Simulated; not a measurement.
# The cost of calculations on C5H4BClO

C5H4BClO (SMILES O=CC1=C(Cl)C=CB1) has 12 atoms, and is taken here as neutral and with spin multiplicity 1. A run at the r²SCAN-D4/def2-SVP level (136 basis functions) finished in 11 s, on 2 threads of an Intel Xeon at 2.5 GHz (Skylake/Cascade Lake). Every run below took under a minute.

Neighbour distances include: C–Cl 1.68 Å, C–O 1.21 Å, C–C 1.34 to 1.48 Å, B–C 1.56 to 1.58 Å. Single points, computed with an electronic-structure code. Hardware for each run: 2 threads of an Intel Xeon at 2.5 GHz (Skylake/Cascade Lake).
- r²SCAN-D4 (def2-SVP, 136 functions; no search from other starts): 11 s; energy −752.58440 hartree, HOMO–LUMO gap 1.15 eV
- HF (STO-3G, 48 functions): 2.7 s; energy −742.04357 hartree

No ratio is drawn from the two times, since the runs differ in settings. A busy host probably lengthened the run of HF/STO-3G.

The r²SCAN-D4/def2-SVP run was launched with `dft run input.yaml --threads 2 --pin off --max-ram 5220MiB --events-out events.jsonl --progress --plain --runs-dir runs`.

Each time is the wall time of a single run on a shared host, where other jobs can slow it. The program was a development build of December 2026, and later builds may differ in speed. Unless noted, its times include a search for a lower state from other starts. Results belong to these settings; their convergence is not shown here.
